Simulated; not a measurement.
# The cost of calculations on C5H9AlS

C5H9AlS (SMILES C[S][AlH][C]1=CCC1) has 16 atoms, and is taken here as neutral and with spin multiplicity 1. A run at the CCSD(T)/def2-SVP level (151 basis functions) needed 29 s, on 4 threads of an Arm Neoverse V1. Every run below took under a minute.

Neighbour distances include: Al–S 2.19 Å, C–S 1.84 Å, Al–C 1.94 Å, C–C 1.36 to 1.56 Å. Single points, run with an electronic-structure code. Hardware for each run: 4 threads of an Arm Neoverse V1.

| Method | Basis | Energy (hartree) | Correlation energy (hartree) | Wall time | Notes |
| --- | --- | --- | --- | --- | --- |
| MP2 | def2-TZVPP (365 functions) | −835.17779 | −1.07912 | 12 s | 15 frozen orbitals |
| CCSD(T) | def2-SVP (151 functions) | −834.64556 | −0.98104 | 29 s | 15 frozen orbitals |

No ratio is drawn from the two times, since the runs differ in settings.

Another geometry was used too. Neighbour distances include: Al–S 2.20 Å, C–S 1.84 Å, Al–C 1.97 Å, C–C 1.35 to 1.55 Å. Single point, run with an electronic-structure code. Settings: def2-SVP (151 functions); no search from other starts. r²SCAN-D4 took 2.4 s on 4 threads of an Arm Neoverse V1. Result: energy −836.02547 hartree.

The CCSD(T)/def2-SVP run was launched with `dft run input.yaml --threads 4 --pin off --max-ram 7830MiB --events-out events.jsonl --progress --plain --runs-dir runs`.

Times are wall-clock times, each measured once on a host shared with other jobs, which makes it rough. The times of the program are those of a development build of December 2026. Unless noted, its times include a search for a lower state from other starts. The results hold for the settings shown, and need not be converged.
